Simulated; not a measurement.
# How long does CCSD(T) take for C5H6OSe?

C5H6OSe (SMILES Cc1ccc(O)[se]1) has 13 atoms, and is taken here as neutral and with spin multiplicity 1. A run at the CCSD(T)/def2-SVP level (146 basis functions) finished in 97 s, on 2 threads of an Arm Neoverse V1. Every run below took under five minutes.

Neighbour distances include: C–Se 1.90 to 1.91 Å, C–O 1.36 Å, C–C 1.38 to 1.50 Å, O–H 0.97 Å. Single points, run with an electronic-structure code. Each one ran with 2 threads of an Arm Neoverse V1.
- MP2 (def2-TZVPP, 318 functions; 15 frozen orbitals): 22 s; energy −2668.92529 hartree, correlation energy −1.32458 hartree
- CCSD(T) (def2-SVP, 146 functions; 15 frozen orbitals): 97 s; energy −2668.16740 hartree, correlation energy −1.16991 hartree

No cost ratio is given, since the runs differ in settings.

Another geometry was used too. Neighbour distances include: C–Se 1.89 Å, C–O 1.35 Å, C–C 1.35 to 1.49 Å, O–H 0.96 Å. Single point, computed with an electronic-structure code. Settings: def2-SVP (146 functions); no search from other starts. r²SCAN-D4 took 4.5 s on 2 threads of an Arm Neoverse V1. Result: energy −2670.24844 hartree, HOMO–LUMO gap 4.02 eV.

The CCSD(T)/def2-SVP run was launched with `dft run input.yaml --threads 2 --pin off --max-ram 5220MiB --events-out events.jsonl --progress --plain --runs-dir runs`.

Each time is the wall time of a single run on a host shared with other jobs, which makes it rough. The times of the program are those of a development build of December 2026. Unless noted, its times include a search for a lower state from other starts. Results belong to these settings; their convergence is not shown here.
